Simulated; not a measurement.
# RbO: results and run times by method

The system is a crystal of composition RbO. A run at the G₀W₀@PBE level (4 atoms, 4×4×4 k mesh) took 3.1 min, on 2 threads of an Intel Xeon Platinum 8488C (Sapphire Rapids).

Cell: 4 atoms, space group Immm, edges of 5.080 Å, angles of 131.4°, 107.8° and 91.9°, 22.10 Å³ per atom. Single points, computed with an electronic-structure code. Settings: no spin polarisation.

| Method | Basis | k mesh | Gap (eV) | Pressure (GPa) | Largest force (eV/Å) | Correlation energy (eV/atom) | Wall time | Hardware | Notes |
| --- | --- | --- | --- | --- | --- | --- | --- | --- | --- |
| PBE | PAW, 420 eV | 8×8×8 | 1.87 | 1.6 | 0.189 | – | 7.2 s | 2 threads, Intel Xeon Platinum 8488C (Sapphire Rapids) | also forces, stress and bands on a path |
| r²SCAN | PAW, 500 eV | 8×8×8 | 2.26 | 0.0 | 0.002 | – | 13 s | 2 threads, Intel Xeon Platinum 8488C (Sapphire Rapids) | also forces, stress and bands on a path |
| HSE06 | PAW, 420 eV | 4×4×4 | 3.49 | 0.0 | 0.522 | – | 34 s | 4 threads, Intel Xeon Platinum 8259CL (Cascade Lake) | also forces, stress and fields on a grid |
| PBE0 | PAW, 420 eV | 6×6×6 | 4.19 | 0.0 | 0.517 | – | 4.6 min | 2 threads, Intel Xeon Platinum 8488C (Sapphire Rapids) | also forces, stress and bands on a path |
| RPA@PBE | norm-conserving potentials, 1240 eV | 4×4×4 | – | – | – | −11.954 | 17 min | 1 × NVIDIA H100 + 2 threads, AMD EPYC 7R13 (Zen 3) | response to 212 eV, extrapolated |
| G₀W₀@PBE | PAW, 420 eV | 4×4×4 | 3.67 | – | – | – | 3.1 min | 2 threads, Intel Xeon Platinum 8488C (Sapphire Rapids) | 263 empty bands; screening to 120 eV; contour deformation |

No ratio to PBE is drawn for the higher levels, since the runs differ in hardware or settings. The 3.67 eV of G₀W₀@PBE is a quasiparticle gap; its starting point has 2.01 eV.

Starting cell: 4 atoms, space group Immm, edges of 5.083 Å, angles of 131.4°, 108° and 91.8°, 22.14 Å³ per atom. Relaxations of cell and atoms, computed with an electronic-structure code. Settings: an 8×8×8 k mesh; no spin polarisation.

| Method | Basis | Relaxed volume (Å³/atom) | Gap (eV) | Wall time | Hardware |
| --- | --- | --- | --- | --- | --- |
| PBE | PAW, 420 eV | 23.21 | 1.77 | 72 s | 1 thread, Arm Neoverse V1 |
| r²SCAN | PAW, 500 eV | 22.11 | 2.26 | 2.0 min | 1 thread, Intel Xeon Platinum 8259CL (Cascade Lake) |

No cost ratio is given, since the runs differ in hardware and settings.

The G₀W₀@PBE run was launched with `dft run input.yaml --threads 2 --pin off --max-ram 2211MiB --backend cpu --events-out ev --progress --plain --runs-dir out`.

Times are wall-clock times, each measured once on a shared host, where other jobs can slow it. Other jobs may have used the GPU too. The times of the program are those of a development build of December 2026. Gaps are read on the k mesh, which can miss the band edges. The results hold for the settings shown, and need not be converged.
